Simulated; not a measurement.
# What PBE0 and CCSD(T) cost for BSiPH3

BSiPH3 has 6 atoms, and is taken here as neutral and with spin multiplicity 2. A run at the CCSD(T)/def2-SVP level (65 basis functions) needed 8.4 s, on 1 thread of an Intel Xeon at 2.5 GHz (Skylake/Cascade Lake). Every run below took under a minute.

Neighbour distances include: Si–P 2.29 Å, B–P 1.88 Å, B–Si 2.06 Å, P–H 1.43 Å. Single points, computed with an electronic-structure code. Settings: unrestricted. Each one ran with 1 thread of an Intel Xeon at 2.5 GHz (Skylake/Cascade Lake).
- PBE0 (def2-TZVPD, 150 functions; also forces): 19 s; energy −657.16155 hartree, dipole 0.56 D
- MP2 (def2-TZVPP, 157 functions; 11 frozen orbitals): 18 s; energy −656.39958 hartree, correlation energy −0.35778 hartree
- CCSD(T) (def2-SVP, 65 functions; 11 frozen orbitals): 8.4 s; energy −656.14163 hartree, correlation energy −0.34752 hartree

No ratio to PBE0/def2-TZVPD is drawn for MP2/def2-TZVPP or CCSD(T)/def2-SVP, since the runs differ in settings.

The CCSD(T)/def2-SVP run was launched with `dft run input.yaml --threads 1 --pin off --max-ram 2610MiB --events-out events.jsonl --progress --plain --runs-dir runs`.

Each time is the wall time of a single run on a host shared with other jobs, which makes it rough. The times of the program are those of a development build of December 2026. Unless noted, its times include a search for a lower state from other starts. The results hold for the settings shown, and need not be converged.
